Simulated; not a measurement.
# What BLYP and CCSD(T) cost for C2H5FOSi2

C2H5FOSi2 (SMILES FC1=CO[SiH2][SiH2]1) has 11 atoms, and is taken here as neutral and with spin multiplicity 1. A run at the CCSD(T)/def2-TZVPP level (278 basis functions) needed 4.8 min, on 4 threads of an Arm Neoverse V1.

Neighbour distances include: Si–Si 2.34 Å, Si–O 1.69 Å, Si–C 1.87 Å, C–F 1.35 Å. Single points, run with an electronic-structure code. Each one ran with 4 threads of an Arm Neoverse V1.

| Method | Basis | Energy (hartree) | Correlation energy (hartree) | HOMO–LUMO gap (eV) | Dipole (D) | Wall time | Notes |
| --- | --- | --- | --- | --- | --- | --- | --- |
| BLYP-D4 | def2-TZVPP (278 functions) | −833.35578 | – | 4.13 | – | 2.7 s |  |
| revPBE-D4 | def2-TZVPP (278 functions) | −833.21916 | – | 4.12 | – | 2.8 s |  |
| B97M-V | def2-TZVPP (278 functions) | −833.18722 | – | 4.54 | – | 11 s |  |
| r²SCAN-D4 | def2-TZVPP (278 functions) | −833.21811 | – | 4.51 | 1.44 | 6.5 s | also forces |
| HSE06-D4 | def2-TZVPP (278 functions) | −832.86193 | – | 5.45 | – | 4.8 s |  |
| PBE0-D4 | def2-TZVPP (278 functions) | −832.88729 | – | 6.23 | – | 4.1 s |  |
| r²SCAN0-D4 | def2-TZVPP (278 functions) | −833.17527 | – | 6.49 | – | 7.0 s |  |
| B2PLYP | def2-TZVPP (278 functions) | −832.97801 | – | – | – | 8.0 s | 14 frozen orbitals |
| MP2 | def2-QZVPP (518 functions) | −832.07006 | −1.10504 | – | – | 31 s | 14 frozen orbitals |
| RPA@PBE | def2-TZVPP (278 functions) | −832.52531 | −1.67471 | – | – | 7.0 s | 14 frozen orbitals |
| CCSD(T) | def2-TZVPP (278 functions) | −832.04650 | −1.11067 | – | – | 4.8 min | 14 frozen orbitals |

At the same numerical settings on the same kind of machine, B2PLYP/def2-TZVPP took about 3.0 times as long as BLYP-D4/def2-TZVPP, RPA@PBE/def2-TZVPP about 2.6 times and CCSD(T)/def2-TZVPP about 110 times. No ratio to BLYP-D4/def2-TZVPP is drawn for r²SCAN-D4/def2-TZVPP or MP2/def2-QZVPP, since the runs differ in settings.

The CCSD(T)/def2-TZVPP run was launched with `dft run in.yaml --threads 4 --pin off --events-out ev --progress --plain --max-ram 10444MiB`.

Each time is the wall time of a single run on a host shared with other jobs, which makes it rough. The times of the program are those of a development build of December 2026. Unless noted, its times include a search for a lower state from other starts. The results hold for the settings shown, and need not be converged.
